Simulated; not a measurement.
How long does HSE06 take for CuAl48N48?

The system is a supercell of composition CuAl48N48 with a charge of +1 per cell. A run at the HSE06 level (97 atoms, 1×1×1 shifted k mesh) needed 82 s, on 8 threads of an Intel Xeon 6975P-C (Granite Rapids). Every run below took under five minutes.

Cell: 97 atoms, edges of 10.842, 10.842 and 10.035 Å, angles of 90°, 90° and 120°, 10.53 Å³ per atom. Single points with forces, run with an electronic-structure code. Settings: a 1×1×1 shifted k mesh; no spin polarisation. Each one ran with 8 threads of an Intel Xeon 6975P-C (Granite Rapids).

Method  Basis                         Gap (eV)  Largest force (eV/Å)  Wall time
r²SCAN  PAW (an earlier set), 500 eV  4.74      0.131                 11 s
HSE06   PAW (an earlier set), 420 eV  5.95      0.115                 82 s

No ratio is drawn from the two times, since the runs differ in settings.

The HSE06 run was launched with:
    dft run input.yaml --threads 8 --pin off --max-ram 19783MiB --backend cpu --events-out ev --progress --plain --runs-dir out

Each time is the wall time of a single run on a host shared with other jobs, which makes it rough. The times of the program are those of a development build of December 2026. Gaps lie between the cell's highest filled and lowest empty level on the k mesh. The results hold for the settings shown, and need not be converged.
